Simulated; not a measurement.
# C3H7Ge: results and run times by method

C3H7Ge (SMILES C=[C](C)[GeH2]) has 11 atoms, and is taken here as neutral and with spin multiplicity 2. A run at the r²SCAN-D4/def2-SVP level (109 basis functions) finished in 5.1 s, on 2 threads of an Arm Neoverse V1. Every run below took under ten seconds.

Neighbour distances: Ge–C 1.99 Å, C–C 1.33 to 1.50 Å, Ge–H 1.56 Å, C–H 1.08 to 1.09 Å. Single points, computed with an electronic-structure code. Settings: unrestricted. Hardware for each run: 2 threads of an Arm Neoverse V1.

| Method | Basis | Energy (hartree) | Wall time | Notes |
| --- | --- | --- | --- | --- |
| r²SCAN-D4 | def2-SVP (109 functions) | −2195.02681 | 5.1 s | no search from other starts |
| HF | STO-3G (40 functions) | −2167.96199 | 0.40 s |  |

No cost ratio is given, since the runs differ in settings. ⟨S²⟩ of the unrestricted determinant reaches 1.02, against 0.75 for a pure spin state.

The r²SCAN-D4/def2-SVP run was launched with `dft run input.yaml --threads 2 --pin off --max-ram 4350MiB --events-out events.jsonl --progress --plain --runs-dir runs`.

Each time is the wall time of a single run on a host shared with other jobs, which makes it rough. The program was a development build of December 2026, and later builds may differ in speed. Unless noted, its times include a search for a lower state from other starts. The results hold for the settings shown, and need not be converged.
